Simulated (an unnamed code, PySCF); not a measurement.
# The cost of calculations on C7H4ClN

C7H4ClN (SMILES N#Cc1ccc(Cl)cc1) has 13 atoms, and is taken here as neutral and with spin multiplicity 1. A run at the MP2/def2-TZVPP level (346 basis functions) needed 13 s in the unnamed code, on 4 threads of an Arm Neoverse V1.

Neighbour distances: C–Cl 1.72 Å, C–N 1.15 Å, C–C 1.38 to 1.43 Å, C–H 1.08 Å. NMR calculations, run with PySCF 2.14.0 (with in-house routines). Settings: pcSseg-2 (387 functions); density fitting. Each run used 2 threads of an Intel Xeon 6975P-C (Granite Rapids).

| Method | Mean C shielding (ppm) | Mean H shielding (ppm) | HOMO–LUMO gap (eV) | Notes |
| --- | --- | --- | --- | --- |
| KT3 | 56.1 | 24.15 | 4.07 |  |
| B97-2 | 49.7 | 23.91 | 5.57 |  |
| PBE0 | 47.5 | 23.73 | 5.84 | also field gradients and fields on a grid |
| ωB97X-D | 46.2 | 23.81 | 9.22 |  |

Another geometry was used too. Neighbour distances: C–Cl 1.74 Å, C–N 1.17 Å, C–C 1.40 to 1.43 Å, C–H 1.10 Å. Single points, computed with the unnamed code. Each run used 4 threads of an Arm Neoverse V1.

| Method | Basis | Energy (hartree) | Correlation energy (hartree) | Wall time | Notes |
| --- | --- | --- | --- | --- | --- |
| MP2 | def2-TZVPP (346 functions) | −782.92964 | −1.46078 | 13 s | 13 frozen orbitals |
| CCSD(T) | def2-SVP (150 functions) | −782.23607 | −1.28198 | 38 s | 13 frozen orbitals |

No cost ratio is given, since the runs differ in settings.

Another geometry was used too. Neighbour distances: C–Cl 1.73 Å, C–N 1.15 Å, C–C 1.38 to 1.41 Å, C–H 1.08 Å. Single point, computed with the unnamed code. Settings: def2-SVP (150 functions); no search from other starts. r²SCAN-D4 took 1.9 s on 4 threads of an Arm Neoverse V1. Result: energy −783.49187 hartree.

The MP2/def2-TZVPP run was launched with `dft run input.yaml --threads 4 --pin off --max-ram 7830MiB --events-out events.jsonl --progress --plain --runs-dir runs`.

Each time is the wall time of a single run on a host shared with other jobs, which makes it rough. The times of the unnamed code are those of a development build of December 2026. Unless noted, its times include a search for a lower state from other starts. Results belong to these settings; their convergence is not shown here.
